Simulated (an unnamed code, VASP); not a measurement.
# The cost of calculations on MgZn3O4

The system is a crystal of composition MgZn3O4. A relaxation of cell and atoms at the r²SCAN+rVV10 level (8 atoms, 6×6×6 k mesh) needed 23 min in VASP, with 1 MPI rank on an Intel Xeon.

Starting cell: 8 atoms, space group I-43m, edges of 4.628 Å, angles of 109.5°, 9.54 Å³ per atom. Relaxation of cell and atoms, computed with VASP 6.6.1. Settings: plane waves to 660 eV with PAW (Mg, O, Zn); a 6×6×6 k mesh; no spin polarisation. r²SCAN+rVV10 took 23 min with 1 MPI rank on an Intel Xeon. Result: relaxed volume 9.48 Å³/atom, gap 0.71 eV.

The time of r²SCAN+rVV10 includes a first relaxation with PBE, which took 4.8 min.

Starting cell: 8 atoms, space group I-43m, edges of 4.975 Å, angles of 109.5°, 11.85 Å³ per atom. Relaxation of cell and atoms, computed with the unnamed code. Further output: fields on a grid. Settings: plane waves to 420 eV with PAW; a 6×6×6 k mesh; no spin polarisation; PBEsol. Result: relaxed volume 9.54 Å³/atom, gap 0.19 eV.

Each step of the r²SCAN+rVV10 run was launched with `mpirun -np 1 vasp_std > vasp.out`.

Each time is the wall time of a single run on a shared host, where other jobs can slow it. The unnamed code was a development build of December 2026. Gaps are read on the k mesh, which can miss the band edges. Results belong to these settings; their convergence is not shown here.
